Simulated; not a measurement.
# What r²SCAN and CCSD(T) cost for C5H7ClN2

C5H7ClN2 (SMILES CCc1[nH]ncc1Cl) has 15 atoms, and is taken here as neutral and with spin multiplicity 1. A run at the CCSD(T)/def2-SVP level (151 basis functions) needed 36 s, on 4 threads of an Arm Neoverse V2.

Neighbour distances include: C–Cl 1.73 Å, N–N 1.35 Å, C–N 1.34 to 1.37 Å, C–C 1.40 to 1.54 Å. Single points, run with an electronic-structure code. Each run used 4 threads of an Arm Neoverse V2.

| Method | Basis | Energy (hartree) | Correlation energy (hartree) | Wall time | Notes |
| --- | --- | --- | --- | --- | --- |
| MP2 | def2-TZVPP (357 functions) | −763.32235 | −1.42016 | 11 s | 12 frozen orbitals |
| CCSD(T) | def2-SVP (151 functions) | −762.65139 | −1.24378 | 36 s | 12 frozen orbitals |

No ratio is drawn from the two times, since the runs differ in settings.

Another geometry was used too. Neighbour distances include: C–Cl 1.71 Å, N–N 1.33 Å, C–N 1.32 to 1.35 Å, C–C 1.38 to 1.53 Å. Single point, run with an electronic-structure code. Settings: def2-SVP (151 functions); no search from other starts. r²SCAN-D4 took 1.9 s on 4 threads of an Arm Neoverse V2. Result: energy −763.86370 hartree.

The CCSD(T)/def2-SVP run was launched with `dft run input.yaml --threads 4 --pin off --max-ram 7830MiB --events-out events.jsonl --progress --plain --runs-dir runs`.

Each time is the wall time of a single run on a host shared with other jobs, which makes it rough. The program was a development build of December 2026, and later builds may differ in speed. Unless noted, its times include a search for a lower state from other starts. Results belong to these settings; their convergence is not shown here.
